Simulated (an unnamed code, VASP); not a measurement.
# What PBE and G₀W₀@PBE cost for SiO2

The system is a crystal of composition SiO2. A run at the G₀W₀@PBE level (12 atoms, 2×2×2 k mesh) needed 6.6 s in the unnamed code, on one NVIDIA H100 GPU and 2 threads of an AMD EPYC 7R13 (Zen 3).

Cell: 12 atoms, space group P4_12_12, edges of 4.982, 4.982 and 6.963 Å, angles of 90°, 14.40 Å³ per atom. Single points, computed with the unnamed code. Settings: no spin polarisation.

| Method | Basis | k mesh | Gap (eV) | Pressure (GPa) | Largest force (eV/Å) | Wall time | Hardware | Notes |
| --- | --- | --- | --- | --- | --- | --- | --- | --- |
| PBE | PAW, 420 eV | 2×2×2 | 5.76 | 6.3 | 0.425 | 1.1 s | 4 threads, Arm Neoverse V2 | also forces, stress and fields on a grid |
| r²SCAN | PAW, 500 eV | 6×6×4 | 6.37 | 1.7 | 0.183 | 25 s | 1 × NVIDIA H100 + 2 threads, AMD EPYC 7R13 (Zen 3) | also forces, stress, bands on a path and fields on a grid |
| HSE06 | PAW, 420 eV | 4×4×4 | 7.54 | 1.7 | 0.161 | 53 s | 1 × NVIDIA H100 + 2 threads, AMD EPYC 7R13 (Zen 3) | also forces, stress, bands on a path and fields on a grid |
| PBE0 | PAW, 420 eV | 4×4×4 | 8.30 | 1.6 | 0.161 | 41 s | 1 × NVIDIA H100 + 2 threads, AMD EPYC 7R13 (Zen 3) | also forces, stress and bands on a path |
| G₀W₀@PBE | PAW, 420 eV | 2×2×2 | 8.55 | – | – | 6.6 s | 1 × NVIDIA H100 + 2 threads, AMD EPYC 7R13 (Zen 3) | 335 empty bands; screening to 90 eV; contour deformation |

No ratio to PBE is drawn for the higher levels, since the runs differ in hardware and settings. The 8.55 eV of G₀W₀@PBE is a quasiparticle gap; its starting point has 5.76 eV.

The starting cell is the same as above. Relaxations of cell and atoms, computed with VASP 6.6.1. Settings: plane waves to 600 eV with PAW (O, Si); a 6×6×4 k mesh; no spin polarisation.

| Method | Relaxed volume (Å³/atom) | Gap (eV) |
| --- | --- | --- |
| PBE-D4 | 13.48 | 5.69 |
| r²SCAN | 14.19 | 6.36 |

The cell relaxes to 14.19 Å³ per atom with r²SCAN, against 13.48 with PBE-D4.

The r²SCAN (VASP) run was launched with `mpirun -np 4 vasp_std > vasp.out`.

Times are wall-clock times, each measured once on a host shared with other jobs, which makes it rough. Other jobs may have used the GPU too. The unnamed code was a development build of December 2026, and later builds may differ in speed. Gaps are read on the k mesh, which can miss the band edges. Results belong to these settings; their convergence is not shown here.
